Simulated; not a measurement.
# How long does r²SCAN take for GaBi2Sb3S?

The system is a crystal of composition GaBi2Sb3S. A run at the r²SCAN level (7 atoms, 8×4×4 k mesh) finished in 89 s, on 1 thread of an Arm Neoverse V1.

Cell: 7 atoms, space group Amm2, edges of 4.225, 7.398 and 7.398 Å, angles of 76.2°, 90° and 90°, 32.08 Å³ per atom. Single points with forces and stress, computed with an electronic-structure code. Settings: an 8×4×4 k mesh; no spin polarisation. Hardware for each run: 1 thread of an Arm Neoverse V1.

| Method | Basis | Gap (eV) | Pressure (GPa) | Largest force (eV/Å) | Wall time | Notes |
| --- | --- | --- | --- | --- | --- | --- |
| PBE | PAW, 420 eV | none | 0.0 | 0.008 | 5.8 min | also bands on a path, DOS, Bader charges and populations |
| r²SCAN | PAW, 500 eV | none | −1.0 | 0.390 | 89 s |  |

No cost ratio is given, since the runs differ in settings.

The r²SCAN run was launched with `dft run input.yaml --threads 1 --pin off --max-ram 2560MiB --backend cpu --events-out ev --progress --plain --runs-dir out`.

Times are wall-clock times, each measured once on a host shared with other jobs, which makes it rough. The program was a development build of December 2026, and later builds may differ in speed. The results hold for the settings shown, and need not be converged.
